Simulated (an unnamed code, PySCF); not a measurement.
# How long does CCSD(T) take for C3H8O3Si?

C3H8O3Si (SMILES CO[SiH]1OCCO1) has 15 atoms, and is taken here as neutral and with spin multiplicity 1. A run at the CCSD(T)/def2-SVP level (142 basis functions) needed 49 s in the unnamed code, on 4 threads of an Arm Neoverse N1.

Neighbour distances include: Si–O 1.64 to 1.67 Å, C–O 1.40 to 1.41 Å, C–C 1.54 Å, Si–H 1.47 Å. Single points, run with the unnamed code. Each one ran with 4 threads of an Arm Neoverse N1.
- MP2 (def2-TZVPP, 340 functions; 11 frozen orbitals): 14 s; energy −633.38681 hartree, correlation energy −1.32479 hartree
- CCSD(T) (def2-SVP, 142 functions; 11 frozen orbitals): 49 s; energy −632.67237 hartree, correlation energy −1.13825 hartree

No ratio is drawn from the two times, since the runs differ in settings.

Another geometry was used too. Neighbour distances include: Si–O 1.60 to 1.64 Å, C–O 1.39 to 1.40 Å, C–C 1.55 Å, Si–H 1.46 Å. TDDFT calculation with polarisability, run with PySCF 2.14.0 (with in-house routines). Settings: def2-SVPD (217 functions); density fitting; PBE0 (6 singlets and 2 triplets). Result: lowest singlet excitation 7.29 eV, HOMO–LUMO gap 8.52 eV.

Neighbour distances include: Si–O 1.60 to 1.64 Å, C–O 1.39 to 1.40 Å, C–C 1.55 Å, Si–H 1.46 Å. Single point, run with the unnamed code. Settings: def2-SVP (142 functions); no search from other starts. r²SCAN-D4 took 2.7 s on 4 threads of an Arm Neoverse N1. Result: energy −633.82208 hartree.

The CCSD(T)/def2-SVP run was launched with `dft run input.yaml --threads 4 --pin off --max-ram 7830MiB --events-out events.jsonl --progress --plain --runs-dir runs`.

Times are wall-clock times, each measured once on a shared host, where other jobs can slow it. The unnamed code was a development build of December 2026, and later builds may differ in speed. Unless noted, its times include a search for a lower state from other starts. Results belong to these settings; their convergence is not shown here.
